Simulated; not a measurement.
# B2SiH5OCl: results and run times by method

B2SiH5OCl (SMILES BO[SiH2]BCl) has 10 atoms, and is taken here as neutral and with spin multiplicity 1. A run at the r²SCAN-D4/def2-SVP level (103 basis functions) needed 1.3 s, on 2 threads of an Intel Xeon 6975P-C (Granite Rapids). Every run below took under ten seconds.

Neighbour distances include: B–Cl 1.69 Å, Si–O 1.63 Å, B–Si 1.99 Å, B–O 1.31 Å. Single points, computed with an electronic-structure code. Each run used 2 threads of an Intel Xeon 6975P-C (Granite Rapids).

| Method | Basis | Energy (hartree) | HOMO–LUMO gap (eV) | Wall time | Notes |
| --- | --- | --- | --- | --- | --- |
| r²SCAN-D4 | def2-SVP (103 functions) | −877.22631 | 3.38 | 1.3 s | no search from other starts |
| HF | STO-3G (38 functions) | −865.77396 | – | 0.20 s |  |

No ratio is drawn from the two times, since the runs differ in settings.

The r²SCAN-D4/def2-SVP run was launched with `dft run input.yaml --threads 2 --pin off --max-ram 4350MiB --events-out events.jsonl --progress --plain --runs-dir runs`.

Each time is the wall time of a single run on a shared host, where other jobs can slow it. The times of the program are those of a development build of December 2026. Unless noted, its times include a search for a lower state from other starts. Results belong to these settings; their convergence is not shown here.
